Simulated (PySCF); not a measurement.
# C8H14O: results and run times by method

C8H14O (SMILES CC(=O)C1CCCCC1) has 23 atoms, and is taken here as neutral and with spin multiplicity 1. A run at the B3LYP/def2-SVPD level (295 basis functions) finished in 67 s in PySCF, on 1 thread of an Intel Xeon Platinum 8259CL (Cascade Lake). Every run below took under five minutes.

Neighbour distances: C–O 1.21 Å, C–C 1.51 to 1.54 Å, C–H 1.10 to 1.11 Å. NMR calculation, computed with PySCF 2.14.0 (with in-house routines). Settings: pcSseg-1 (223 functions); density fitting; continuum solvent, chloroform. WP04 took 79 s on 1 thread of an Intel Xeon Platinum 8259CL (Cascade Lake). Result: mean C shielding 116.4 ppm, mean H shielding 29.94 ppm, HOMO–LUMO gap 5.63 eV.

The geometry is the same as above. Single point, computed with PySCF 2.14.0 (with in-house routines). Settings: def2-SVPD (295 functions); density fitting; continuum solvent, chloroform. B3LYP took 67 s on 1 thread of an Intel Xeon Platinum 8259CL (Cascade Lake). Result: energy −388.26824 hartree, HOMO–LUMO gap 6.20 eV, dipole 3.67 D.

Times are wall-clock times, each measured once on a shared host, where other jobs can slow it. The results hold for the settings shown, and need not be converged.
